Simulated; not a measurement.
# How long does HSE06 take for Sr7Ti8O24?

The system is a supercell of composition Sr7Ti8O24 with a charge of −2 per cell. A run at the HSE06 level (39 atoms, 1×1×1 shifted k mesh) finished in 42 s, on 8 threads of an Arm Neoverse V2. Every run below took under a minute.

Cell: 39 atoms, edges of 7.873 Å, angles of 90°, 12.51 Å³ per atom. Single points with forces, run with an electronic-structure code. Settings: no spin polarisation. Each one ran with 8 threads of an Arm Neoverse V2.

| Method | Basis | k mesh | Gap (eV) | Largest force (eV/Å) | Wall time |
| --- | --- | --- | --- | --- | --- |
| PBE | PAW (an earlier set), 420 eV | 2×2×2 shifted | 2.50 | 0.084 | 9.1 s |
| PBEsol | PAW (an earlier set), 420 eV | 1×1×1 shifted | 2.57 | 0.129 | 3.1 s |
| r²SCAN | PAW (an earlier set), 500 eV | 1×1×1 shifted | 2.96 | 0.129 | 6.2 s |
| HSE06 | PAW (an earlier set), 420 eV | 1×1×1 shifted | 4.13 | 0.385 | 42 s |

At the same numerical settings on the same kind of machine, HSE06 took about 14 times as long as PBEsol. No ratio to PBEsol is drawn for r²SCAN, since the runs differ in settings. From PBEsol to HSE06 the gap goes from 2.57 to 4.13 eV.

Another structure of this composition, at the start: 39 atoms, edges of 7.783 Å, angles of 90°, 12.09 Å³ per atom. Relaxation of the atoms, run with an electronic-structure code. Further output: populations and analysis of states. Settings: plane waves to 420 eV with PAW; a 1×1×1 shifted k mesh; no spin polarisation; symmetry off. HSE06 took 8.7 s on one NVIDIA GB200 GPU and 8 threads of an Arm Neoverse V2. Result: gap 4.49 eV.

The HSE06 (single point) run was launched with `dft run input.yaml --threads 8 --pin off --max-ram 18841MiB --backend cpu --events-out ev --progress --plain --runs-dir out`.

Each time is the wall time of a single run on a host shared with other jobs, which makes it rough. Other jobs may have used the GPU too. The times of the program are those of a development build of December 2026. Gaps lie between the cell's highest filled and lowest empty level on the k mesh. The 1×1×1 mesh is coarse, and a denser one would cost more. The results hold for the settings shown, and need not be converged.
